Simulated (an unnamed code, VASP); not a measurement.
# Timings for B2C62: PBEsol, HSE06 and more

The system is a supercell of composition B2C62 with a charge of −2 per cell. A run at the HSE06 level (64 atoms, 1×1×1 shifted k mesh) needed 9.0 min in VASP, with 1 MPI rank on an AMD EPYC (Zen 5).

Cell: 64 atoms, edges of 7.108 Å, angles of 90°, 5.61 Å³ per atom. Single points with forces and stress, computed with VASP 6.6.1. Settings: no spin polarisation. Hardware for each run: 1 MPI rank on an AMD EPYC (Zen 5).

| Method | Basis | k mesh | Largest force (eV/Å) | Wall time | Notes |
| --- | --- | --- | --- | --- | --- |
| PBEsol | PAW (B, C), 520 eV | 2×2×2 shifted | 0.314 | 5.6 min |  |
| r²SCAN | PAW (B, C), 580 eV | 1×1×1 shifted | 0.181 | 6.8 min | symmetry off |
| HSE06 | PAW (B, C), 520 eV | 1×1×1 shifted | 0.091 | 9.0 min | PRECFOCK = Fast; symmetry off |

No ratio to PBEsol is drawn for r²SCAN or HSE06, since the runs differ in settings. The times of r²SCAN and HSE06 include a first step with PBE, which took 2.1 min and 1.9 min.

The cell is the same as above. Single points with forces and populations, run with the unnamed code. Settings: no spin polarisation. Each one ran with one NVIDIA H100 GPU and 2 threads of an AMD EPYC 7R13 (Zen 3).

| Method | Basis | k mesh | Gap (eV) | Largest force (eV/Å) | Notes |
| --- | --- | --- | --- | --- | --- |
| PBEsol | PAW, 420 eV | 2×2×2 shifted | 3.78 | 0.312 |  |
| r²SCAN | PAW, 500 eV | 1×1×1 shifted | 4.72 | 0.165 | symmetry off; also analysis of states |

Each step of the HSE06 run was launched with `mpirun -np 1 vasp_std > vasp.out`.

Times are wall-clock times, each measured once on a host shared with other jobs, which makes it rough. Gaps lie between the cell's highest filled and lowest empty level on the k mesh. The 1×1×1 mesh is coarse, and a denser one would cost more. The results hold for the settings shown, and need not be converged.
